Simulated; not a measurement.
# C2H11FSi3: results and run times by method

C2H11FSi3 (SMILES CC[SiH]([SiH3])[SiH2]F) has 17 atoms, and is taken here as neutral and with spin multiplicity 1. A run at the CCSD(T)/def2-SVP level (151 basis functions) took 39 s, on 2 threads of an Intel Xeon at 2.7 GHz.

Neighbour distances include: Si–Si 2.35 to 2.36 Å, Si–F 1.65 Å, Si–C 1.91 Å, C–C 1.53 Å. Single points, run with an electronic-structure code. Each run used 2 threads of an Intel Xeon at 2.7 GHz.

| Method | Basis | Energy (hartree) | Correlation energy (hartree) | Wall time | Notes |
| --- | --- | --- | --- | --- | --- |
| MP2 | def2-TZVPP (373 functions) | −1049.52330 | −0.98137 | 20 s | 18 frozen orbitals |
| CCSD(T) | def2-SVP (151 functions) | −1048.90458 | −0.88741 | 39 s | 18 frozen orbitals |

No ratio is drawn from the two times, since the runs differ in settings.

Another geometry was used too. Neighbour distances include: Si–Si 2.32 to 2.33 Å, Si–F 1.62 Å, Si–C 1.92 Å, C–C 1.52 Å. Single point, computed with an electronic-structure code. Settings: def2-SVP (151 functions); no search from other starts. r²SCAN-D4 took 2.9 s on 2 threads of an Intel Xeon at 2.7 GHz. Result: energy −1050.61111 hartree, HOMO–LUMO gap 5.64 eV.

The CCSD(T)/def2-SVP run was launched with `dft run input.yaml --threads 2 --pin off --max-ram 5220MiB --events-out events.jsonl --progress --plain --runs-dir runs`.

Times are wall-clock times, each measured once on a shared host, where other jobs can slow it. The times of the program are those of a development build of December 2026. Unless noted, its times include a search for a lower state from other starts. The results hold for the settings shown, and need not be converged.
